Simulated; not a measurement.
# The cost of calculations on TaMo2

The system is a crystal of composition TaMo2. A run at the r²SCAN level (3 atoms, 12×12×12 k mesh) finished in 37 s, on 1 thread of an Arm Neoverse V2. Every run below took under a minute.

Cell: 3 atoms, space group P-3m1, edges of 4.515, 4.515 and 2.805 Å, angles of 90°, 90° and 120°, 16.51 Å³ per atom. Single points with forces and stress, run with an electronic-structure code. Settings: a 12×12×12 k mesh; no spin polarisation. Hardware for each run: 1 thread of an Arm Neoverse V2.
- PBE (plane waves to 420 eV with PAW; also bands on a path, DOS, Bader charges and populations): 54 s; no gap, pressure 0.0 GPa, largest force 0.000 eV/Å
- r²SCAN (plane waves to 500 eV with PAW): 37 s; no gap, pressure −2.8 GPa, largest force 0.044 eV/Å

No ratio is drawn from the two times, since the runs differ in settings.

The r²SCAN run was launched with `dft run input.yaml --threads 1 --pin off --max-ram 2560MiB --backend cpu --events-out ev --progress --plain --runs-dir out`.

Each time is the wall time of a single run on a shared host, where other jobs can slow it. The times of the program are those of a development build of December 2026. Results belong to these settings; their convergence is not shown here.
